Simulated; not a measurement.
How long does r²SCAN take for C2H8NO2Y?

C2H8NO2Y has 14 atoms, and is taken here as neutral and with spin multiplicity 1. A run at the r²SCAN-D4/def2-SVP level (141 basis functions) needed 3.9 s, on 2 threads of an Arm Neoverse V2. Every run below took under ten seconds.

Neighbour distances include: Y–O 1.95 to 1.99 Å, Y–N 2.65 Å, Y–C 2.31 to 2.91 Å, N–O 1.44 Å. Single points, run with an electronic-structure code. Each run used 2 threads of an Arm Neoverse V2.

Method     Basis                     Energy (hartree)  HOMO–LUMO gap (eV)  Wall time  Notes
r²SCAN-D4  def2-SVP (141 functions)  −324.20969        3.29                3.9 s      no search from other starts; core potential
HF         STO-3G (60 functions)     −3578.41829       –                   0.56 s

No ratio is drawn from the two times, since the runs differ in settings.

The r²SCAN-D4/def2-SVP run was launched with:
    dft run input.yaml --threads 2 --pin off --max-ram 6090MiB --events-out events.jsonl --progress --plain --runs-dir runs

Times are wall-clock times, each measured once on a shared host, where other jobs can slow it. The program was a development build of December 2026, and later builds may differ in speed. Unless noted, its times include a search for a lower state from other starts. Results belong to these settings; their convergence is not shown here.
